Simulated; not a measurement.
# GaBHOF at 2 levels of theory: results, times and hardware

GaBHOF has 5 atoms, and is taken here as neutral and with spin multiplicity 1. A run at the r²SCAN-D4/def2-SVP level (79 basis functions) took 1.8 s, on 1 thread of an Arm Neoverse V1. Every run below took under ten seconds.

Neighbour distances: Ga–F 1.84 Å, B–O 1.19 Å, B–H 1.14 Å. No bond of normal length joins BHO and GaF, which come within 2.49 Å. Single points, computed with an electronic-structure code. Each run used 1 thread of an Arm Neoverse V1.

| Method | Basis | Energy (hartree) | Wall time | Notes |
| --- | --- | --- | --- | --- |
| r²SCAN-D4 | def2-SVP (79 functions) | −2124.95129 | 1.8 s | no search from other starts |
| HF | STO-3G (34 functions) | −2097.70130 | 1.3 s |  |

No cost ratio is given, since the runs differ in settings.

The r²SCAN-D4/def2-SVP run was launched with `dft run input.yaml --threads 1 --pin off --max-ram 2610MiB --events-out events.jsonl --progress --plain --runs-dir runs`.

Times are wall-clock times, each measured once on a shared host, where other jobs can slow it. The program was a development build of December 2026, and later builds may differ in speed. Unless noted, its times include a search for a lower state from other starts. Results belong to these settings; their convergence is not shown here.
